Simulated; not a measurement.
# LaTi7O16: results and run times by method

The system is a supercell of composition LaTi7O16. A run at the r²SCAN level (24 atoms, 1×1×1 shifted k mesh) needed 9.2 s, on 8 threads of an Arm Neoverse V2. Every run below took under ten seconds.

Cell: 24 atoms, edges of 7.597, 7.597 and 5.545 Å, angles of 110°, 110° and 90°, 11.67 Å³ per atom. Single points with forces, computed with an electronic-structure code. Settings: a 1×1×1 shifted k mesh; spin-polarised; total moment held. Each one ran with 8 threads of an Arm Neoverse V2.
- LDA (plane waves to 420 eV with PAW (an earlier set)): 4.3 s; gap 0.60 eV, net moment 1.00 μB
- PBE (plane waves to 550 eV with PAW (an earlier set)): 5.6 s; gap 0.74 eV, largest force 0.029 eV/Å, net moment 1.00 μB
- r²SCAN (plane waves to 500 eV with PAW (an earlier set)): 9.2 s; gap 1.06 eV, largest force 0.330 eV/Å, net moment 1.00 μB

No ratio to PBE is drawn for r²SCAN, since the runs differ in settings.

The r²SCAN run was launched with `dft run input.yaml --threads 8 --pin off --max-ram 19783MiB --backend cpu --events-out ev --progress --plain --runs-dir out`.

Each time is the wall time of a single run on a shared host, where other jobs can slow it. The times of the program are those of a development build of December 2026. With spin, its times can include a search for a lower state. Gaps lie between the cell's highest filled and lowest empty level on the k mesh. The 1×1×1 mesh is coarse, and a denser one would cost more. Some runs may not have reached the lowest state. Results belong to these settings; their convergence is not shown here.
